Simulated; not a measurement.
# CHF2OS: results and run times by method

CHF2OS (SMILES F[SH+]F.[C-]#[O+]) has 6 atoms, and is taken here with a charge of +1 and with spin multiplicity 1. A run at the r²SCAN-D4/def2-SVP level (79 basis functions) finished in 1.9 s, on 1 thread of an AMD EPYC 7R43 (Zen 3). Every run below took under ten seconds.

Neighbour distances: S–F 1.58 to 1.59 Å, C–O 1.11 Å, S–H 1.42 Å. No bond of normal length joins CO and HSF2, which come within 2.37 Å. Single points, run with an electronic-structure code. Hardware for each run: 1 thread of an AMD EPYC 7R43 (Zen 3).
- r²SCAN-D4 (def2-SVP, 79 functions; no search from other starts): 1.9 s; energy −710.84544 hartree
- HF (STO-3G, 30 functions): 0.26 s; energy −700.69868 hartree

No ratio is drawn from the two times, since the runs differ in settings.

The r²SCAN-D4/def2-SVP run was launched with `dft run input.yaml --threads 1 --pin off --max-ram 2610MiB --events-out events.jsonl --progress --plain --runs-dir runs`.

Times are wall-clock times, each measured once on a host shared with other jobs, which makes it rough. The program was a development build of December 2026, and later builds may differ in speed. Unless noted, its times include a search for a lower state from other starts. Results belong to these settings; their convergence is not shown here.
